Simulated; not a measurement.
# The cost of calculations on C4W4

C4W4 has 8 atoms, and is taken here as neutral and with spin multiplicity 1. A run at the RPA@PBE/def2-TZVP level (284 basis functions) needed 27 s, on 4 threads of an Arm Neoverse V1, building on an earlier run. Every run below took under a minute.

Neighbour distances: W–W 2.30 to 3.01 Å, W–C 1.86 to 2.36 Å, C–C 1.35 Å. Single points, run with an electronic-structure code. Settings: def2-TZVP (284 functions); no search from other starts; core potential; started from an earlier run. Each run used 4 threads of an Arm Neoverse V1.

| Method | Energy (hartree) | Correlation energy (hartree) | HOMO–LUMO gap (eV) | Dipole (D) | Wall time | Notes |
| --- | --- | --- | --- | --- | --- | --- |
| LDA | −418.94811 | – | 0.69 | – | 4.4 s |  |
| PBE-D4 | −420.71693 | – | 0.73 | – | 8.5 s |  |
| r²SCAN-D4 | −420.73546 | – | 0.91 | – | 19 s |  |
| B3LYP-D4 | −420.73373 | – | 1.85 | 4.39 | 21 s | also forces |
| PBE0-D4 | −420.43815 | – | 2.16 | – | 14 s |  |
| MP2 | −419.29057 | −2.68512 | – | – | 18 s | 4 frozen orbitals |
| RPA@PBE | −419.68450 | −3.21823 | – | – | 27 s | 4 frozen orbitals |

No ratio to PBE-D4 is drawn for the higher levels, because of different settings or a start from an earlier run.

The RPA@PBE run was launched with `dft run in.yaml --threads 4 --pin off --events-out ev --progress --plain --max-ram 4787MiB`.

Each time is the wall time of a single run on a host shared with other jobs, which makes it rough. The program was a development build of December 2026, and later builds may differ in speed. Results belong to these settings; their convergence is not shown here.
